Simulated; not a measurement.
# How long does r²SCAN take for CHBNaS?

CHBNaS (SMILES [BH][C]1=[S+][Na-]1) has 5 atoms, and is taken here as neutral and with spin multiplicity 2. A run at the r²SCAN-D4/def2-SVP level (66 basis functions) needed 4.8 s, on 1 thread of an Arm Neoverse V1.

Neighbour distances include: Na–S 2.51 Å, C–S 1.68 Å, Na–C 2.47 Å, B–C 1.35 Å. Single points, computed with an electronic-structure code. Settings: unrestricted. Hardware for each run: 1 thread of an Arm Neoverse V1.
- r²SCAN-D4 (def2-SVP, 66 functions; no search from other starts): 4.8 s; energy −623.66531 hartree
- HF (STO-3G, 29 functions): 0.77 s; energy −615.28420 hartree

No ratio is drawn from the two times, since the runs differ in settings.

The r²SCAN-D4/def2-SVP run was launched with `dft run input.yaml --threads 1 --pin off --max-ram 2610MiB --events-out events.jsonl --progress --plain --runs-dir runs`.

Times are wall-clock times, each measured once on a shared host, where other jobs can slow it. The program was a development build of December 2026, and later builds may differ in speed. Unless noted, its times include a search for a lower state from other starts. Results belong to these settings; their convergence is not shown here.
